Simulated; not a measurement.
KScSe2: results and run times by method

The system is a crystal of composition KScSe2. A run at the r²SCAN level (8 atoms, 6×6×6 k mesh) needed 33 s, on 2 threads of an Arm Neoverse V1. Every run below took under five minutes.

Cell: 8 atoms, space group I4_1/amd, edges of 7.272 Å, angles of 131.9°, 131.9° and 70.4°, 26.10 Å³ per atom. Single points with forces, stress and bands on a path, run with an electronic-structure code. Settings: a 6×6×6 k mesh; no spin polarisation. Each one ran with 2 threads of an Arm Neoverse V1.

Method  Basis        Gap (eV)  Pressure (GPa)  Wall time
PBE     PAW, 420 eV  1.16      0.8             16 s
r²SCAN  PAW, 500 eV  1.50      0.0             33 s

No ratio is drawn from the two times, since the runs differ in settings.

Starting cell: 8 atoms, space group I4_1/amd, edges of 7.200 Å, angles of 132.1°, 132.1° and 70.1°, 25.19 Å³ per atom. Relaxation of cell and atoms, run with an electronic-structure code. Settings: plane waves to 500 eV with PAW; a 6×6×6 k mesh; no spin polarisation. r²SCAN+rVV10 took 61 s on 4 threads of an Arm Neoverse V2. Result: relaxed volume 25.62 Å³/atom, gap 1.45 eV.

The r²SCAN run was launched with:
    dft run input.yaml --threads 2 --pin off --max-ram 3686MiB --backend cpu --events-out ev --progress --plain --runs-dir out

Each time is the wall time of a single run on a shared host, where other jobs can slow it. The times of the program are those of a development build of December 2026. Gaps are read on the k mesh, which can miss the band edges. Results belong to these settings; their convergence is not shown here.
